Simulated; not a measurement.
# C3H7BN2Si: results and run times by method

C3H7BN2Si (SMILES Bn1cc([SiH3])cn1) has 14 atoms, and is taken here as neutral and with spin multiplicity 1. A run at the CCSD(T)/def2-SVP level (137 basis functions) finished in 62 s, on 2 threads of an AMD EPYC 7R43 (Zen 3). Every run below took under five minutes.

Neighbour distances include: Si–C 1.87 Å, N–N 1.38 Å, C–N 1.32 to 1.39 Å, C–C 1.38 to 1.45 Å. Single points, run with an electronic-structure code. Each one ran with 2 threads of an AMD EPYC 7R43 (Zen 3).

| Method | Basis | Energy (hartree) | Correlation energy (hartree) | Wall time | Notes |
| --- | --- | --- | --- | --- | --- |
| MP2 | def2-TZVPP (326 functions) | −541.38559 | −1.09977 | 32 s | 11 frozen orbitals |
| CCSD(T) | def2-SVP (137 functions) | −540.89696 | −0.99306 | 62 s | 11 frozen orbitals |

No cost ratio is given, since the runs differ in settings.

Another geometry was used too. Neighbour distances include: Si–C 1.87 Å, N–N 1.36 Å, C–N 1.30 to 1.37 Å, C–C 1.37 to 1.43 Å. Single point, computed with an electronic-structure code. Settings: def2-SVP (137 functions); no search from other starts. r²SCAN-D4 took 3.6 s on 2 threads of an AMD EPYC 7R43 (Zen 3). Result: energy −541.91124 hartree, HOMO–LUMO gap 4.40 eV.

The CCSD(T)/def2-SVP run was launched with `dft run input.yaml --threads 2 --pin off --max-ram 5220MiB --events-out events.jsonl --progress --plain --runs-dir runs`.

Each time is the wall time of a single run on a host shared with other jobs, which makes it rough. The times of the program are those of a development build of December 2026. Unless noted, its times include a search for a lower state from other starts. Results belong to these settings; their convergence is not shown here.
